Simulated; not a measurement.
# Sc2IrPd: results and run times by method

The system is a crystal of composition Sc2IrPd. A relaxation of cell and atoms at the r²SCAN level (4 atoms, 12×12×12 k mesh) needed 85 s, on 1 thread of an Arm Neoverse V2.

Starting cell: 4 atoms, space group Fm-3m, edges of 4.603 Å, angles of 60°, 17.25 Å³ per atom. Relaxations of cell and atoms, run with an electronic-structure code. Settings: a 12×12×12 k mesh; no spin polarisation.

| Method | Basis | Relaxed volume (Å³/atom) | Gap (eV) | Wall time | Hardware |
| --- | --- | --- | --- | --- | --- |
| PBE | PAW, 420 eV | 17.46 | none | 20 s | 1 thread, Intel Xeon Platinum 8559C (Emerald Rapids) |
| r²SCAN | PAW, 500 eV | 17.15 | none | 85 s | 1 thread, Arm Neoverse V2 |

No ratio is drawn from the two times, since the runs differ in hardware and settings.

The r²SCAN run was launched with `dft run input.yaml --threads 1 --pin off --max-ram 2560MiB --backend cpu --events-out ev --progress --plain --runs-dir out`.

Each time is the wall time of a single run on a host shared with other jobs, which makes it rough. The program was a development build of December 2026, and later builds may differ in speed. The results hold for the settings shown, and need not be converged.
